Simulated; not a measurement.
# Timings for MgGa31N32: r²SCAN and HSE06

The system is a supercell of composition MgGa31N32 with a charge of −2 per cell. A run at the HSE06 level (64 atoms, 1×1×1 shifted k mesh) needed 69 s, on one NVIDIA H100 GPU and 4 threads of an AMD EPYC 7R13 (Zen 3). Every run below took under five minutes.

Cell: 64 atoms, edges of 8.996 Å, angles of 90°, 11.38 Å³ per atom. Single points with forces, populations and analysis of states, run with an electronic-structure code. Settings: a 1×1×1 shifted k mesh; spin-polarised; symmetry off. Hardware for each run: one NVIDIA H100 GPU and 4 threads of an AMD EPYC 7R13 (Zen 3).
- r²SCAN (plane waves to 500 eV with PAW): 9.3 s; gap 0.07 eV, largest force 0.022 eV/Å, net moment 0.94 μB
- HSE06 (plane waves to 420 eV with PAW; also fields on a grid): 69 s; gap 0.36 eV, largest force 0.035 eV/Å, net moment 1.00 μB

No ratio is drawn from the two times, since the runs differ in settings. At one k point in this cell, the results of HSE06 may be off.

The HSE06 run was launched with `dft run in.yaml --threads 4 --pin off --max-ram 42750MiB --runs-dir r --events-out ev --progress --plain --backend cuda --devices 0, --max-vram 37GiB`.

Each time is the wall time of a single run on a shared host, where other jobs can slow it. Other jobs may have used the GPU too. The times of the program are those of a development build of December 2026. With spin, its times can include a search for a lower state. Gaps lie between the cell's highest filled and lowest empty level on the k mesh. The 1×1×1 mesh is coarse, and a denser one would cost more. The results hold for the settings shown, and need not be converged.
